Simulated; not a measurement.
# The cost of calculations on C4F8

C4F8 has 12 atoms, and is taken here with a charge of +1 and with spin multiplicity 2. A run at the CCSD(T)/def2-TZVPP level (372 basis functions) needed 6.2 min, on one NVIDIA H100 GPU and 4 threads of an AMD EPYC 7R13 (Zen 3). Every run below took under ten minutes.

Neighbour distances: C–F 1.32 to 1.33 Å, C–C 1.33 to 1.52 Å. Single points, computed with an electronic-structure code. Settings: unrestricted. Each run used one NVIDIA H100 GPU and 4 threads of an AMD EPYC 7R13 (Zen 3).

| Method | Basis | Energy (hartree) | Correlation energy (hartree) | Wall time | Notes |
| --- | --- | --- | --- | --- | --- |
| PBE-D4 | def2-TZVPP (372 functions) | −950.24590 | – | 11 s |  |
| r²SCAN-D4 | def2-TZVPP (372 functions) | −950.75516 | – | 9.5 s |  |
| B3LYP-D4 | def2-TZVPP (372 functions) | −951.14534 | – | 8.0 s |  |
| PBE0-D4 | def2-TZVPP (372 functions) | −950.22326 | – | 8.0 s |  |
| ωB97M-V | def2-TZVPP (372 functions) | −950.92545 | – | 14 s |  |
| B2PLYP | def2-TZVPP (372 functions) | −950.59217 | – | 11 s | 12 frozen orbitals |
| MP2 | def2-QZVPP (684 functions) | −949.78317 | −2.77729 | 14 s | 12 frozen orbitals |
| CCSD(T) | def2-TZVPP (372 functions) | −949.61570 | −2.65055 | 6.2 min | 12 frozen orbitals |

No ratio to PBE-D4/def2-TZVPP is drawn for the higher levels, because of different settings or searches for a lower state.

The CCSD(T)/def2-TZVPP run was launched with `dft run in.yaml --threads 4 --pin off --events-out ev --progress --plain --max-ram 66560MiB --backend cuda --devices 0, --max-vram 37GiB`.

Times are wall-clock times, each measured once on a shared host, where other jobs can slow it. Other jobs may have used the GPU too. The times of the program are those of a development build of December 2026. Unless noted, its times include a search for a lower state from other starts. The results hold for the settings shown, and need not be converged.
